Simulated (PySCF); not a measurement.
# C7H13FO2: results and run times by method

C7H13FO2 (SMILES COC1CCCC(F)OC1) has 23 atoms, and is taken here as neutral and with spin multiplicity 1. An NMR calculation at the PBE0/pcSseg-1 level (235 basis functions) finished in 53 s in PySCF, on 1 thread of an Arm Neoverse V1. Every run below took under a minute.

Neighbour distances: C–F 1.40 Å, C–O 1.37 to 1.42 Å, C–C 1.53 to 1.54 Å, C–H 1.09 to 1.10 Å. NMR calculations, computed with PySCF 2.14.0 (with in-house routines). Settings: pcSseg-1 (235 functions); density fitting. Each one ran with 1 thread of an Arm Neoverse V1.
- B97-D (continuum solvent, benzene): 42 s; mean C shielding 120.8 ppm, mean H shielding 28.72 ppm, HOMO–LUMO gap 6.50 eV
- PBE0: 53 s; mean C shielding 127.7 ppm, mean H shielding 28.75 ppm, HOMO–LUMO gap 8.62 eV

No ratio is drawn from the two times, since the runs differ in settings.

Times are wall-clock times, each measured once on a host shared with other jobs, which makes it rough. Results belong to these settings; their convergence is not shown here.
